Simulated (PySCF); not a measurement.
# Timings for Cs2: revPBE, TPSSh and more

Cs2 has 2 atoms, and is taken here with a charge of −1 and with spin multiplicity 2. A run at the TPSSh level (48 basis functions) took 2.5 s in PySCF, on 2 threads of an Intel Xeon Platinum 8488C (Sapphire Rapids), building on an earlier run.

Neighbour distances: Cs–Cs 5.30 Å. Single points with forces, computed with PySCF 2.14.0. Settings: Cs def2-SVP with ECP46 (48 functions); unrestricted; density fitting; started from an earlier run. Each run used 2 threads of an Intel Xeon Platinum 8488C (Sapphire Rapids).
- revPBE: 1.6 s; energy −40.38011 hartree
- r²SCAN: 2.5 s; energy −40.32872 hartree
- HF: 0.70 s; energy −39.72087 hartree
- TPSSh: 2.5 s; energy −40.32061 hartree

No ratio to revPBE is drawn for r²SCAN or TPSSh, because of a start from an earlier run. The highest filled level lies above zero in at least one run, where the extra charge is then held only by the finite basis. ⟨S²⟩ of the unrestricted determinant reaches 1.26, against 0.75 for a pure spin state.

The TPSSh run was launched with `OMP_NUM_THREADS=2 python run.py`.

Each time is the wall time of a single run on a shared host, where other jobs can slow it. The results hold for the settings shown, and need not be converged.
